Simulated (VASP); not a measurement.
# Ba2YReO6 at 3 levels of theory: results, times and hardware

The system is a crystal of composition Ba2YReO6. A run at the r²SCAN level (10 atoms, 7×7×7 k mesh) took 28 min in VASP, with 1 MPI rank on an Intel Xeon.

Starting cell: 10 atoms, space group Fm-3m, edges of 5.851 Å, angles of 60°, 14.16 Å³ per atom. Relaxations of cell and atoms, computed with VASP 6.6.1. Settings: plane waves to 600 eV with PAW (Ba_sv, O, Re, Y_sv); a 5×5×5 k mesh; no spin polarisation. Hardware for each run: 1 MPI rank on an AMD EPYC (Zen 5).
- LDA: 6.8 min; relaxed volume 14.17 Å³/atom, no gap
- PBEsol-D3(BJ): 8.0 min; relaxed volume 14.26 Å³/atom, no gap

No ratio is drawn from the two times, because of possibly different numbers of steps.

Another cell: 10 atoms, space group Fm-3m, edges of 5.940 Å, angles of 60°, 14.82 Å³ per atom. Single point, computed with VASP 6.6.1. Settings: plane waves to 770 eV with PAW (Ba_sv, O, Re_sv_GW, Y_sv); a 7×7×7 k mesh; no spin polarisation. r²SCAN took 28 min with 1 MPI rank on an Intel Xeon. Result: no gap, pressure −1.8 GPa.

The time of r²SCAN includes a first step with PBE, which took 7.5 min.

Each step of the r²SCAN run was launched with `mpirun -np 1 vasp_std > vasp.out`.

Each time is the wall time of a single run on a host shared with other jobs, which makes it rough. Results belong to these settings; their convergence is not shown here.
